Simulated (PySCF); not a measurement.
How long does PBE0 take for C6H10S?

C6H10S (SMILES C=CC(C)=CSC) has 17 atoms, and is taken here as neutral and with spin multiplicity 1. An NMR calculation at the PBE0/pcSseg-1 level (176 basis functions) needed 50 s in PySCF, on 1 thread of an Arm Neoverse N1.

Neighbour distances: C–S 1.75 to 1.82 Å, C–C 1.33 to 1.50 Å, C–H 1.08 to 1.09 Å. NMR calculations with field gradients and a triplet excitation, run with PySCF 2.14.0 (with in-house routines). Settings: pcSseg-1 (176 functions); density fitting. Each one ran with 1 thread of an Arm Neoverse N1.

Method  Mean C shielding (ppm)  Mean H shielding (ppm)  HOMO–LUMO gap (eV)  Wall time  Notes
KT3     96.4                    28.13                   3.25                55 s       continuum solvent, acetone
PBE0    91.2                    28.15                   4.99                50 s

No cost ratio is given, since the runs differ in settings.

Each time is the wall time of a single run on a shared host, where other jobs can slow it. Results belong to these settings; their convergence is not shown here.
